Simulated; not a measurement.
# The cost of calculations on La2Cl6

La2Cl6 has 8 atoms, and is taken here as neutral and with spin multiplicity 1. A run at the CCSD(T)/def2-SVP level (172 basis functions) needed 81 s, on 4 threads of an Arm Neoverse V2, building on an earlier run.

Neighbour distances: La–La 3.38 Å, La–Cl 2.61 to 2.87 Å. Single points, computed with an electronic-structure code. Settings: no search from other starts; core potential; started from an earlier run. Each run used 4 threads of an Arm Neoverse V2.

| Method | Basis | Energy (hartree) | Correlation energy (hartree) | HOMO–LUMO gap (eV) | Dipole (D) | Wall time | Notes |
| --- | --- | --- | --- | --- | --- | --- | --- |
| PBE-D4 | def2-TZVP (302 functions) | −2823.95410 | – | 3.55 | – | 6.5 s |  |
| r²SCAN-D4 | def2-TZVP (302 functions) | −2824.90137 | – | 4.06 | – | 16 s |  |
| HF | def2-TZVP (302 functions) | −2819.99537 | – | 11.58 | 0.08 | 7.0 s | also forces |
| PBE0-D4 | def2-TZVP (302 functions) | −2824.13913 | – | 5.56 | – | 14 s |  |
| r²SCAN0-D4 | def2-TZVP (302 functions) | −2824.82567 | – | 5.87 | – | 21 s |  |
| MP2 | def2-TZVP (302 functions) | −2821.54622 | −1.55084 | – | – | 8.5 s | 30 frozen orbitals |
| RPA@PBE | def2-TZVP (302 functions) | −2822.34475 | −2.45962 | – | – | 15 s | 30 frozen orbitals |
| CCSD(T) | def2-SVP (172 functions) | −2820.29551 | −1.21511 | – | – | 81 s | 30 frozen orbitals |

No ratio to PBE-D4/def2-TZVP is drawn for the higher levels, because of different settings or a start from an earlier run.

The CCSD(T)/def2-SVP run was launched with `dft run in.yaml --threads 4 --pin off --events-out ev --progress --plain --max-ram 6963MiB`.

Each time is the wall time of a single run on a host shared with other jobs, which makes it rough. The program was a development build of December 2026, and later builds may differ in speed. Results belong to these settings; their convergence is not shown here.
